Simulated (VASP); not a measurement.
# The cost of calculations on NiF2

The system is a periodic cell of composition NiF2. A run at the HSE06 level (3 atoms, 5×5×5 k mesh) finished in 49 min in VASP, with 1 MPI rank on an Intel Xeon.

Starting cell: 12 atoms, edges of 6.187 Å, angles of 59.8°, 13.88 Å³ per atom. Relaxation of cell and atoms, run with VASP 6.6.1. Further output: populations. Settings: plane waves to 600 eV with PAW (F, Ni); a 6×6×6 k mesh; spin-polarised. PBE took 64 min with 1 MPI rank on an AMD EPYC (Zen 5). Result: relaxed volume 13.78 Å³/atom, gap 1.67 eV, net moment 4.00 μB.

Another cell: 3 atoms, space group R-3m, edges of 2.855, 2.855 and 4.964 Å, angles of 90°, 73.3° and 120°, 11.02 Å³ per atom. Single point with forces, stress and populations, run with VASP 6.6.1. Settings: plane waves to 520 eV with PAW (F, Ni); a 5×5×5 k mesh; spin-polarised. HSE06 took 49 min with 1 MPI rank on an Intel Xeon. Result: gap 6.10 eV, pressure 3.1 GPa, largest force 1.197 eV/Å, net moment 2.00 μB.

The forces show that the atoms are well away from equilibrium. The time of HSE06 includes a first step with PBE, which took 21 s.

Each step of the HSE06 run was launched with `mpirun -np 1 vasp_std > vasp.out`.

Each time is the wall time of a single run on a shared host, where other jobs can slow it. Gaps are read on the k mesh, which can miss the band edges. Results belong to these settings; their convergence is not shown here.
